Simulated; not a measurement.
# Timings for Si4O8: PBE, HSE06 and more

The system is a sheet of composition Si4O8. A relaxation of the atoms at the HSE06 level (12 atoms, 2×2×1 k mesh) needed 2.0 min, on 4 threads of an Intel Xeon 6975P-C (Granite Rapids).

Starting cell: 12 atoms, edges of 5.420, 5.420 and 18.000 Å, angles of 90°, 90° and 120°. Relaxations of the atoms, computed with an electronic-structure code. Further output: fields on a grid. Settings: no spin polarisation.

| Method | Basis | k mesh | Gap (eV) | Wall time | Hardware |
| --- | --- | --- | --- | --- | --- |
| PBE | PAW, 420 eV | 4×4×1 | 5.35 | 20 s | 4 threads, AMD EPYC 7R43 (Zen 3) |
| r²SCAN | PAW, 500 eV | 4×4×1 | 6.17 | 24 s | 4 threads, AMD EPYC 9R45 (Zen 5) |
| HSE06 | PAW, 420 eV | 2×2×1 | 7.24 | 2.0 min | 4 threads, Intel Xeon 6975P-C (Granite Rapids) |

No ratio to PBE is drawn for r²SCAN or HSE06, since the runs differ in hardware and settings.

The HSE06 run was launched with `dft run input.yaml --threads 4 --pin off --max-ram 16384MiB --backend cpu --events-out ev --progress --plain --runs-dir out`.

Each time is the wall time of a single run on a shared host, where other jobs can slow it. The times of the program are those of a development build of December 2026. Gaps are read on the k mesh, which can miss the band edges. Results belong to these settings; their convergence is not shown here.
